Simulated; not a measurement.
How long does MP2 take for Si2HO3F?

Si2HO3F has 7 atoms, and is taken here as neutral and with spin multiplicity 1. A run at the MP2/def2-TZVPP level (222 basis functions) finished in 11 s, on 1 thread of an Arm Neoverse V2. Every run below took under a minute.

Neighbour distances: Si–Si 2.42 Å, Si–F 1.62 Å, Si–O 1.54 to 1.71 Å, Si–H 1.47 Å. Single points, computed with an electronic-structure code. Each run used 1 thread of an Arm Neoverse V2.

Method   Basis                       Energy (hartree)  Correlation energy (hartree)  HOMO–LUMO gap (eV)  Dipole (D)  Wall time  Notes
PBE0     def2-TZVPD (255 functions)  −904.92929        –                             7.03                4.00        23 s       also forces
MP2      def2-TZVPP (222 functions)  −904.05443        −1.17460                      –                   –           11 s       14 frozen orbitals
CCSD(T)  def2-SVP (97 functions)     −903.17316        −0.95035                      –                   –           14 s       14 frozen orbitals

No ratio to PBE0/def2-TZVPD is drawn for MP2/def2-TZVPP or CCSD(T)/def2-SVP, since the runs differ in settings.

Another geometry was used too. Neighbour distances: Si–Si 2.40 Å, Si–F 1.59 Å, Si–O 1.50 to 1.68 Å, Si–H 1.43 Å. Single point, run with an electronic-structure code. Settings: def2-SVP (97 functions); no search from other starts. r²SCAN-D4 took 3.9 s on 1 thread of an Arm Neoverse V2. Result: energy −904.66986 hartree, HOMO–LUMO gap 5.82 eV.

The MP2/def2-TZVPP run was launched with:
    dft run input.yaml --threads 1 --pin off --max-ram 2610MiB --events-out events.jsonl --progress --plain --runs-dir runs

Times are wall-clock times, each measured once on a host shared with other jobs, which makes it rough. The times of the program are those of a development build of December 2026. Unless noted, its times include a search for a lower state from other starts. Results belong to these settings; their convergence is not shown here.
